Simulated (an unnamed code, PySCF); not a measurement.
# What r²SCAN and CCSD(T) cost for C5H7BF2S

C5H7BF2S (SMILES FB(F)C1CCC(=S)C1) has 16 atoms, and is taken here as neutral and with spin multiplicity 1. A run at the CCSD(T)/def2-SVP level (165 basis functions) finished in 1.9 min in the unnamed code, on 2 threads of an Intel Xeon at 2.7 GHz.

Neighbour distances include: C–S 1.63 Å, B–F 1.32 to 1.33 Å, C–C 1.52 to 1.55 Å, B–C 1.56 Å. Single points, run with the unnamed code. Each run used 2 threads of an Intel Xeon at 2.7 GHz.

| Method | Basis | Energy (hartree) | Correlation energy (hartree) | Wall time | Notes |
| --- | --- | --- | --- | --- | --- |
| MP2 | def2-TZVPP (388 functions) | −816.39304 | −1.58209 | 45 s | 13 frozen orbitals |
| CCSD(T) | def2-SVP (165 functions) | −815.54532 | −1.35985 | 1.9 min | 13 frozen orbitals |

No cost ratio is given, since the runs differ in settings.

Another geometry was used too. Neighbour distances include: C–S 1.62 Å, B–F 1.32 Å, C–C 1.49 to 1.55 Å, B–C 1.58 Å. TDDFT calculation with polarisability and fields on a grid, computed with PySCF 2.14.0 (with in-house routines). Settings: def2-SVPD (249 functions); density fitting; PBE0 (6 singlets and 2 triplets). Result: lowest singlet excitation 2.48 eV, HOMO–LUMO gap 4.24 eV.

Another geometry was used too. Neighbour distances include: C–S 1.62 Å, B–F 1.32 Å, C–C 1.50 to 1.55 Å, B–C 1.58 Å. Single point, computed with the unnamed code. Settings: def2-SVP (165 functions); no search from other starts. r²SCAN-D4 took 3.9 s on 2 threads of an Intel Xeon at 2.7 GHz. Result: energy −816.91309 hartree.

The CCSD(T)/def2-SVP run was launched with `dft run input.yaml --threads 2 --pin off --max-ram 5220MiB --events-out events.jsonl --progress --plain --runs-dir runs`.

Times are wall-clock times, each measured once on a shared host, where other jobs can slow it. The unnamed code was a development build of December 2026, and later builds may differ in speed. Unless noted, its times include a search for a lower state from other starts. Results belong to these settings; their convergence is not shown here.
